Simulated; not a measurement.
# CH2BBrF at 3 levels of theory: results, times and hardware

CH2BBrF has 6 atoms, and is taken here with a charge of +1 and with spin multiplicity 1. A run at the CCSD(T)/def2-TZVP level (153 basis functions) took 2.6 min, on 1 thread of an AMD EPYC (Zen 3).

Neighbour distances include: C–Br 2.08 Å, B–Br 2.00 Å, B–F 1.26 Å, B–C 1.51 Å. Single points, run with an electronic-structure code. Each run used 1 thread of an AMD EPYC (Zen 3).
- PBE0 (def2-TZVPD, 189 functions; also forces): 18 s; energy −2737.47605 hartree, HOMO–LUMO gap 7.41 eV
- CCSD(T) (def2-TZVP, 153 functions; 12 frozen orbitals): 2.6 min; energy −2736.19216 hartree, correlation energy −0.80768 hartree

No ratio is drawn from the two times, since the runs differ in settings.

Another geometry was used too. Neighbour distances include: C–Br 2.02 Å, B–Br 1.99 Å, B–F 1.25 Å, B–C 1.51 Å. Single point, run with an electronic-structure code. Settings: def2-SVP (84 functions); no search from other starts. r²SCAN-D4 took 4.2 s on 1 thread of an AMD EPYC (Zen 3). Result: energy −2737.35295 hartree, HOMO–LUMO gap 5.91 eV.

The CCSD(T)/def2-TZVP run was launched with `dft run input.yaml --threads 1 --pin off --max-ram 2610MiB --events-out events.jsonl --progress --plain --runs-dir runs`.

Times are wall-clock times, each measured once on a shared host, where other jobs can slow it. The program was a development build of December 2026, and later builds may differ in speed. Unless noted, its times include a search for a lower state from other starts. The results hold for the settings shown, and need not be converged.
